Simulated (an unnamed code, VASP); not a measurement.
Sn19Ge5O48: results and run times by method

The system is a periodic cell of composition Sn19Ge5O48. A run at the HSE06 level (72 atoms, 1×1×1 k mesh) took 5.0 min in the unnamed code, on 7 threads of an Arm Neoverse V2.

Cell: 72 atoms, space group P1, edges of 9.422, 9.411 and 9.423 Å, angles of 90°, 11.61 Å³ per atom. Single point with forces, populations and analysis of states, run with the unnamed code. Settings: plane waves to 420 eV with PAW; a 1×1×1 k mesh; no spin polarisation. HSE06 took 5.0 min on 7 threads of an Arm Neoverse V2. Result: gap 2.74 eV, largest force 0.150 eV/Å.

The cell is the same as above. Single point with forces, stress and fields on a grid, computed with VASP 6.6.1. Settings: plane waves to 600 eV with PAW (Ge_d, O, Sn_d); a 1×1×1 shifted k mesh; no spin polarisation; PBEsol with 1 MPI rank on an AMD EPYC (Zen 5). Result: gap 3.70 eV, pressure 0.3 GPa, largest force 0.051 eV/Å.

Each time is the wall time of a single run on a host shared with other jobs, which makes it rough. The times of the unnamed code are those of a development build of December 2026. Gaps are read on the k mesh, which can miss the band edges. The results hold for the settings shown, and need not be converged.
